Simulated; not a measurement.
Timings for AlBSnSiH2: HF and r²SCAN

AlBSnSiH2 has 6 atoms, and is taken here as neutral and with spin multiplicity 1. A run at the r²SCAN-D4/def2-SVP level (86 basis functions) needed 1.4 s, on 1 thread of an Intel Xeon 6975P-C (Granite Rapids).

Neighbour distances include: Sn–Si 2.49 Å, B–Sn 2.21 Å, Al–Si 2.40 Å, Al–B 2.10 Å. Single points, run with an electronic-structure code. Hardware for each run: 1 thread of an Intel Xeon 6975P-C (Granite Rapids).

Method     Basis                    Energy (hartree)  HOMO–LUMO gap (eV)  Wall time  Notes
r²SCAN-D4  def2-SVP (86 functions)  −772.02350        2.11                1.4 s      no search from other starts; core potential
HF         STO-3G (52 functions)    −6513.24872       –                   0.80 s

No ratio is drawn from the two times, since the runs differ in settings.

The r²SCAN-D4/def2-SVP run was launched with:
    dft run input.yaml --threads 1 --pin off --max-ram 2610MiB --events-out events.jsonl --progress --plain --runs-dir runs

Times are wall-clock times, each measured once on a shared host, where other jobs can slow it. The program was a development build of December 2026, and later builds may differ in speed. Unless noted, its times include a search for a lower state from other starts. Results belong to these settings; their convergence is not shown here.
